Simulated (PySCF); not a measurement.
# What revPBE and B3LYP cost for C5H5Tm

C5H5Tm has 11 atoms, and is taken here with a charge of +1 and with spin multiplicity 1. A run at the B3LYP level (126 basis functions) needed 5.9 s in PySCF, on 2 threads of an AMD EPYC 9B45 (Zen 5), building on an earlier run.

Neighbour distances: Tm–C 2.63 Å, C–C 1.42 Å, C–H 1.09 Å. Single points with forces, run with PySCF 2.14.0. Settings: Tm lcecp-0-SVP with ECP59, C def2-SVP, H def2-SVP (126 functions); density fitting; 13 f electrons in the core, outside the multiplicity; started from an earlier run. Hardware for each run: 2 threads of an AMD EPYC 9B45 (Zen 5).
- revPBE: 8.5 s; energy −225.66350 hartree, HOMO–LUMO gap 2.56 eV
- B3LYP: 5.9 s; energy −225.68618 hartree, HOMO–LUMO gap 3.64 eV

No cost ratio is given, because of a start from an earlier run.

The B3LYP run was launched with `OMP_NUM_THREADS=2 python run.py`.

Each time is the wall time of a single run on a host shared with other jobs, which makes it rough. Results belong to these settings; their convergence is not shown here.
